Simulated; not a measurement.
# AlSiH4OF at 2 levels of theory: results, times and hardware

AlSiH4OF has 8 atoms, and is taken here as neutral and with spin multiplicity 1. A run at the r²SCAN-D4/def2-SVP level (84 basis functions) took 1.3 s, on 2 threads of an Arm Neoverse V1. Every run below took under ten seconds.

Neighbour distances: Al–F 1.65 Å, Si–O 1.50 Å, Si–H 1.46 to 1.50 Å, Al–H 1.53 to 1.54 Å. No bond of normal length joins AlH2F and SiH2O, which come within 2.31 Å. Single points, computed with an electronic-structure code. Each run used 2 threads of an Arm Neoverse V1.

| Method | Basis | Energy (hartree) | Wall time | Notes |
| --- | --- | --- | --- | --- |
| r²SCAN-D4 | def2-SVP (84 functions) | −708.97471 | 1.3 s | no search from other starts |
| HF | STO-3G (32 functions) | −698.73670 | 0.12 s |  |

No cost ratio is given, since the runs differ in settings.

The r²SCAN-D4/def2-SVP run was launched with `dft run input.yaml --threads 2 --pin off --max-ram 4350MiB --events-out events.jsonl --progress --plain --runs-dir runs`.

Times are wall-clock times, each measured once on a host shared with other jobs, which makes it rough. The times of the program are those of a development build of December 2026. Unless noted, its times include a search for a lower state from other starts. The results hold for the settings shown, and need not be converged.
